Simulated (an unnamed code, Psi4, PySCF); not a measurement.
# ZnBrF at 15 levels of theory: results, times and hardware

ZnBrF (SMILES [F][Zn][Br]) has 3 atoms, and is taken here as neutral and with spin multiplicity 1. A run at the CCSD(T)/def2-TZVPP level (143 basis functions) needed 8.0 s in the unnamed code, on 4 threads of an Arm Neoverse V1.

Neighbour distances: Zn–Br 2.21 Å, Zn–F 1.74 Å. Single points, computed with the unnamed code. Each one ran with 4 threads of an Arm Neoverse V1.

| Method | Basis | Energy (hartree) | Correlation energy (hartree) | HOMO–LUMO gap (eV) | Dipole (D) | Wall time | Notes |
| --- | --- | --- | --- | --- | --- | --- | --- |
| BLYP-D4 | def2-TZVPP (143 functions) | −4453.64009 | – | 4.64 | – | 1.1 s |  |
| revPBE-D4 | def2-TZVPP (143 functions) | −4453.15648 | – | 4.86 | – | 0.90 s |  |
| B97M-V | def2-TZVPP (143 functions) | −4452.67230 | – | 5.29 | – | 3.6 s |  |
| r²SCAN-D4 | def2-TZVPP (143 functions) | −4453.46147 | – | 5.42 | 0.92 | 2.4 s | also forces |
| HSE06-D4 | def2-TZVPP (143 functions) | −4452.88867 | – | 6.26 | – | 1.6 s |  |
| PBE0-D4 | def2-TZVPP (143 functions) | −4452.88955 | – | 7.03 | – | 1.3 s |  |
| r²SCAN0-D4 | def2-TZVPP (143 functions) | −4453.40855 | – | 7.43 | – | 2.6 s |  |
| PBE-QIDH | def2-TZVPP (143 functions) | −4452.32325 | – | – | – | 2.4 s | 19 frozen orbitals |
| MP2 | def2-QZVPP (246 functions) | −4451.30044 | −1.40029 | – | – | 5.5 s | 19 frozen orbitals |
| RPA@PBE | def2-TZVPP (143 functions) | −4451.12081 | −1.38897 | – | – | 2.0 s | 19 frozen orbitals |
| CCSD(T) | def2-TZVPP (143 functions) | −4450.80810 | −1.00653 | – | – | 8.0 s | 19 frozen orbitals |

With matching settings and hardware, PBE-QIDH/def2-TZVPP took about 2.2 times as long as BLYP-D4/def2-TZVPP, RPA@PBE/def2-TZVPP about 1.9 times and CCSD(T)/def2-TZVPP about 7.6 times. No ratio to BLYP-D4/def2-TZVPP is drawn for r²SCAN-D4/def2-TZVPP or MP2/def2-QZVPP, since the runs differ in settings.

Neighbour distances: Zn–Br 2.21 Å, Zn–F 1.74 Å. Single points, run with PySCF 2.14.0. Settings: def2-TZVPP (143 functions). Hardware for each run: 1 thread of an Intel Xeon 6975P-C (Granite Rapids).

| Method | Energy (hartree) | Correlation energy (hartree) | HOMO–LUMO gap (eV) | Dipole (D) | Notes |
| --- | --- | --- | --- | --- | --- |
| PBE-D4 | −4452.78372 | – | 4.80 | 0.96 |  |
| r²SCAN-D4 | −4453.46147 | – | 5.42 | 0.92 |  |
| M06-2X | −4453.51217 | – | 8.94 | 1.00 |  |
| B2PLYP | −4452.91641 | – | – | – | 15 frozen orbitals |
| MP2 | −4451.14982 | −1.34824 | – | – | 15 frozen orbitals |

No ratio to PBE-D4 is drawn for the higher levels, since the runs differ in settings.

Neighbour distances: Zn–Br 2.21 Å, Zn–F 1.74 Å. Single points, run with Psi4 1.11. Settings: density fitting. Each one ran with 2 threads of an AMD EPYC 7R43 (Zen 3).

| Method | Basis | Energy (hartree) | Correlation energy (hartree) | HOMO–LUMO gap (eV) | Dipole (D) | Notes |
| --- | --- | --- | --- | --- | --- | --- |
| PBE-D4 | def2-TZVPP (143 functions) | −4452.78380 | – | 4.80 | 0.96 |  |
| r²SCAN-D4 | def2-TZVPP (143 functions) | −4453.46185 | – | 5.42 | 0.92 |  |
| ωB97M-V | def2-TZVPP (143 functions) | −4453.26817 | – | 11.05 | 0.88 |  |
| MP2 | def2-QZVPP (246 functions) | −4451.63459 | −1.73462 | – | – | 15 frozen orbitals; density fitting for correlation |
| CCSD(T) | def2-TZVPP (143 functions) | −4451.10457 | −1.30315 | – | – | 15 frozen orbitals; density fitting for correlation |

No ratio to PBE-D4/def2-TZVPP is drawn for the higher levels, since the runs differ in settings.

Neighbour distances at the start: Zn–Br 2.22 Å, Zn–F 1.75 Å. Geometry optimisations, computed with the unnamed code. Settings: def2-TZVP (127 functions).

| Method | Energy (hartree) | Dipole (D) | Wall time | Hardware |
| --- | --- | --- | --- | --- |
| PBE-D4 | −4452.78315 | 1.01 | 21 s | 1 thread, Arm Neoverse N1 |
| r²SCAN-D4 | −4453.46084 | 0.93 | 15 s | 1 thread, Intel Xeon 6975P-C (Granite Rapids) |
| PBE0-D4 | −4452.88884 | 0.97 | 25 s | 1 thread, Intel Xeon at 2.7 GHz |

No ratio to PBE-D4 is drawn for r²SCAN-D4 or PBE0-D4, since the runs differ in hardware.

The CCSD(T)/def2-TZVPP (unnamed code) run was launched with `dft run in.yaml --threads 4 --pin off --events-out ev --progress --plain --max-ram 10444MiB`.

Each time is the wall time of a single run on a shared host, where other jobs can slow it. The unnamed code was a development build of December 2026, and later builds may differ in speed. Unless noted, its times include a search for a lower state from other starts. The results hold for the settings shown, and need not be converged.
